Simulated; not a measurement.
# ScAl at 3 levels of theory: results, times and hardware

The system is a crystal of composition ScAl. A run at the HSE06 level (4 atoms, 8×8×6 k mesh) needed 30 min, on 2 threads of an Arm Neoverse V1.

Cell: 4 atoms, space group Cmcm, edges of 5.790, 5.790 and 4.359 Å, angles of 90°, 90° and 146.3°, 20.25 Å³ per atom. Single points with forces, stress, bands on a path, DOS and populations, run with an electronic-structure code. Settings: no spin polarisation.
- PBE (plane waves to 420 eV with PAW; 10×10×12 mesh; also Bader charges and fields on a grid): 73 s on 1 thread of an Intel Xeon Platinum 8488C (Sapphire Rapids); no gap, pressure 0.0 GPa, largest force 0.000 eV/Å
- r²SCAN (plane waves to 500 eV with PAW; 10×10×12 mesh; also Bader charges): 82 s on 1 thread of an Intel Xeon 6975P-C (Granite Rapids); no gap, pressure −0.5 GPa, largest force 0.058 eV/Å
- HSE06 (plane waves to 420 eV with PAW; 8×8×6 mesh; also fields on a grid): 30 min on 2 threads of an Arm Neoverse V1; no gap, pressure −0.2 GPa, largest force 0.046 eV/Å

No ratio to PBE is drawn for r²SCAN or HSE06, since the runs differ in hardware and settings.

Starting cell: 4 atoms, space group Cmcm, edges of 5.678, 5.678 and 3.771 Å, angles of 90°, 90° and 135.2°, 21.42 Å³ per atom. Relaxations of cell and atoms, computed with an electronic-structure code. Settings: a 12×12×12 k mesh; no spin polarisation.
- PBE (plane waves to 420 eV with PAW): 8.3 min on 1 thread of an Intel Xeon Platinum 8259CL (Cascade Lake); relaxed volume 20.25 Å³/atom, no gap
- r²SCAN (plane waves to 500 eV with PAW): 7.7 min on 1 thread of an Intel Xeon 6975P-C (Granite Rapids); relaxed volume 20.18 Å³/atom, no gap

No ratio is drawn from the two times, since the runs differ in hardware and settings.

The HSE06 run was launched with `dft run input.yaml --threads 2 --pin off --max-ram 5120MiB --backend cpu --events-out ev --progress --plain --runs-dir out`.

Each time is the wall time of a single run on a shared host, where other jobs can slow it. The program was a development build of December 2026, and later builds may differ in speed. The results hold for the settings shown, and need not be converged.
